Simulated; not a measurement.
# CH2AlBCl at 2 levels of theory: results, times and hardware

CH2AlBCl (SMILES B=[CH][Al+][Cl]) has 6 atoms, and is taken here with a charge of +1 and with spin multiplicity 3, which need not be its ground state. A run at the PBE0/def2-TZVPD level (181 basis functions) needed 35 s, on 1 thread of an Intel Xeon at 2.5 GHz (Skylake/Cascade Lake).

Neighbour distances include: Al–Cl 2.02 Å, Al–C 1.83 Å, B–C 1.40 Å, C–H 1.10 Å. Single point, computed with an electronic-structure code. Settings: def2-TZVPD (181 functions); unrestricted. PBE0 took 35 s on 1 thread of an Intel Xeon at 2.5 GHz (Skylake/Cascade Lake). Result: energy −766.09075 hartree.

Another geometry was used too. Neighbour distances include: Al–Cl 1.98 Å, Al–C 1.92 Å, B–C 1.39 Å, C–H 1.09 Å. Single point, computed with an electronic-structure code. Settings: def2-SVP (74 functions); unrestricted; no search from other starts. r²SCAN-D4 took 6.0 s on 1 thread of an Intel Xeon at 2.5 GHz (Skylake/Cascade Lake). Result: energy −766.03880 hartree.

The PBE0/def2-TZVPD run was launched with `dft run input.yaml --threads 1 --pin off --max-ram 2610MiB --events-out events.jsonl --progress --plain --runs-dir runs`.

Times are wall-clock times, each measured once on a host shared with other jobs, which makes it rough. The times of the program are those of a development build of December 2026. Unless noted, its times include a search for a lower state from other starts. The results hold for the settings shown, and need not be converged.
